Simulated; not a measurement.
# What r²SCAN and HSE06 cost for Sn20Ge10

The system is an interface cell of composition Sn20Ge10. A run at the HSE06 level (30 atoms, 4×4×1 k mesh) took 43 s, on one NVIDIA GB200 GPU and 8 threads of an Arm Neoverse V2. Every run below took under a minute.

Cell: 30 atoms, edges of 4.624, 4.624 and 53.199 Å, angles of 90°, 90° and 120°. Single points with forces, populations and analysis of states, computed with an electronic-structure code. Settings: a 4×4×1 k mesh; no spin polarisation. Each one ran with one NVIDIA GB200 GPU and 8 threads of an Arm Neoverse V2.
- r²SCAN (plane waves to 500 eV with PAW): 3.6 s; no gap, largest force 0.095 eV/Å
- HSE06 (plane waves to 420 eV with PAW): 43 s; no gap, largest force 0.137 eV/Å

No cost ratio is given, since the runs differ in settings.

The HSE06 run was launched with `dft run in.yaml --threads 8 --pin off --max-ram 118750MiB --runs-dir r --events-out ev --progress --plain --backend cuda --devices 0, --max-vram 170GiB`.

Times are wall-clock times, each measured once on a shared host, where other jobs can slow it. Other jobs may have used the GPU too. The times of the program are those of a development build of December 2026. The results hold for the settings shown, and need not be converged.
